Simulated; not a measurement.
# How long does r²SCAN take for CH2BFI?

CH2BFI has 6 atoms, and is taken here with a charge of +1 and with spin multiplicity 1. A run at the r²SCAN-D4/def2-SVP level (78 basis functions) finished in 2.3 s, on 1 thread of an Arm Neoverse V1. Every run below took under ten seconds.

Neighbour distances include: C–I 2.11 Å, B–F 1.25 Å, B–C 1.41 Å, I–H 1.61 Å. Single points, computed with an electronic-structure code. Hardware for each run: 1 thread of an Arm Neoverse V1.
- r²SCAN-D4 (def2-SVP, 78 functions; no search from other starts; core potential): 2.3 s; energy −461.25993 hartree
- HF (STO-3G, 44 functions): 0.48 s; energy −7011.39353 hartree

No ratio is drawn from the two times, since the runs differ in settings.

The r²SCAN-D4/def2-SVP run was launched with `dft run input.yaml --threads 1 --pin off --max-ram 2610MiB --events-out events.jsonl --progress --plain --runs-dir runs`.

Each time is the wall time of a single run on a host shared with other jobs, which makes it rough. The program was a development build of December 2026, and later builds may differ in speed. Unless noted, its times include a search for a lower state from other starts. The results hold for the settings shown, and need not be converged.
